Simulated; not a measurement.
# PaH2 at 2 levels of theory: results, times and hardware

The system is a crystal of composition PaH2. A run at the r²SCAN level (3 atoms, 12×12×12 k mesh) took 46 s, on 2 threads of an Arm Neoverse V2.

Cell: 3 atoms, space group I4/mmm, edges of 3.524 Å, angles of 110.2°, 110.2° and 108°, 11.23 Å³ per atom. Single points with forces and stress, computed with an electronic-structure code. Settings: a 12×12×12 k mesh. Each one ran with 2 threads of an Arm Neoverse V2.

| Method | Basis | Gap (eV) | Pressure (GPa) | Wall time | Notes |
| --- | --- | --- | --- | --- | --- |
| PBE | PAW, 420 eV | none | −0.1 | 1.7 s | no spin polarisation |
| r²SCAN | PAW, 500 eV | none | −0.5 | 46 s | spin-polarised; also populations and fields on a grid |

No ratio is drawn from the two times, since the runs differ in settings.

The r²SCAN run was launched with `dft run input.yaml --threads 2 --pin off --max-ram 3072MiB --backend cpu --events-out ev --progress --plain --runs-dir out`.

Times are wall-clock times, each measured once on a shared host, where other jobs can slow it. The times of the program are those of a development build of December 2026. With spin, its times can include a search for a lower state. Some runs may not have reached the lowest state. Results belong to these settings; their convergence is not shown here.
